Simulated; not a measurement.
C3H11N3OW: results and run times by method

C3H11N3OW (SMILES C[N]=[W]([NH2])(=[N]C)[O]C) has 19 atoms, and is taken here as neutral and with spin multiplicity 1. A run at the CCSD(T)/def2-TZVPP level (427 basis functions) needed 34 s, on one NVIDIA H100 GPU and 4 threads of an AMD EPYC 7R13 (Zen 3). Every run below took under a minute.

Neighbour distances include: W–O 1.90 Å, W–N 1.76 to 1.96 Å, C–O 1.40 Å, C–N 1.42 Å. Single points, run with an electronic-structure code. Settings: core potential. Hardware for each run: one NVIDIA H100 GPU and 4 threads of an AMD EPYC 7R13 (Zen 3).

Method     Basis                       Energy (hartree)  Correlation energy (hartree)  HOMO–LUMO gap (eV)  Dipole (D)  Wall time  Notes
LDA        def2-TZVPP (427 functions)  −424.69189        –                             4.41                –           3.3 s
revPBE-D4  def2-TZVPP (427 functions)  −427.80634        –                             4.44                –           2.5 s
B97M-V     def2-TZVPP (427 functions)  −427.73858        –                             4.93                –           5.5 s
r²SCAN-D4  def2-TZVPP (427 functions)  −427.63401        –                             4.82                1.21        4.2 s      also forces
HSE06-D4   def2-TZVPP (427 functions)  −427.34760        –                             5.74                –           3.3 s
LC-ωPBE    def2-TZVPP (427 functions)  −427.56588        –                             11.22               –           6.0 s
PBE0-D4    def2-TZVPP (427 functions)  −427.36769        –                             6.51                –           5.5 s
PBE-QIDH   def2-TZVPP (427 functions)  −427.20928        –                             –                   –           4.9 s      7 frozen orbitals
MP2        def2-QZVPP (810 functions)  −426.92078        −2.07393                      –                   –           8.5 s      7 frozen orbitals
RPA@PBE    def2-TZVPP (427 functions)  −427.62410        −2.90641                      –                   –           8.0 s      7 frozen orbitals
CCSD(T)    def2-TZVPP (427 functions)  −426.82840        −1.99961                      –                   –           34 s       7 frozen orbitals

No ratio to LDA/def2-TZVPP is drawn for the higher levels, because of different settings or a GPU on a shared host.

The CCSD(T)/def2-TZVPP run was launched with:
    dft run in.yaml --threads 4 --pin off --events-out ev --progress --plain --max-ram 66560MiB --backend cuda --devices 0, --max-vram 37GiB

Each time is the wall time of a single run on a host shared with other jobs, which makes it rough. Other jobs may have used the GPU too. The times of the program are those of a development build of December 2026. Unless noted, its times include a search for a lower state from other starts. Results belong to these settings; their convergence is not shown here.
